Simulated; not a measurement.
# Zn64HSe63 at 3 levels of theory: results, times and hardware

The system is a supercell of composition Zn64HSe63 with a charge of +1 per cell. A run at the HSE06 level (128 atoms, 1×1×1 k mesh) took 77 s, on one NVIDIA H100 GPU and 4 threads of an AMD EPYC 7R13 (Zen 3), building on an earlier run. Every run below took under five minutes.

Cell: 128 atoms, edges of 16.023 Å, angles of 60°, 22.72 Å³ per atom. Single points with forces, run with an electronic-structure code. Settings: no spin polarisation. Hardware for each run: one NVIDIA H100 GPU and 4 threads of an AMD EPYC 7R13 (Zen 3).

| Method | Basis | k mesh | Gap (eV) | Largest force (eV/Å) | Wall time | Notes |
| --- | --- | --- | --- | --- | --- | --- |
| PBE | PAW (an earlier set), 420 eV | 1×1×1 | 1.33 | 0.046 | 18 s | started from an earlier run |
| r²SCAN | PAW (an earlier set), 500 eV | 1×1×1 shifted | 2.23 | 0.085 | 15 s |  |
| HSE06 | PAW (an earlier set), 420 eV | 1×1×1 | 2.47 | 0.131 | 77 s | started from an earlier run; also populations and analysis of states |

No ratio to PBE is drawn for r²SCAN or HSE06, since the runs differ in settings. The gap is 1.14 eV wider with HSE06 than with PBE.

Each time is the wall time of a single run on a shared host, where other jobs can slow it. Other jobs may have used the GPU too. The program was a development build of December 2026, and later builds may differ in speed. Gaps lie between the cell's highest filled and lowest empty level on the k mesh. Results belong to these settings; their convergence is not shown here.
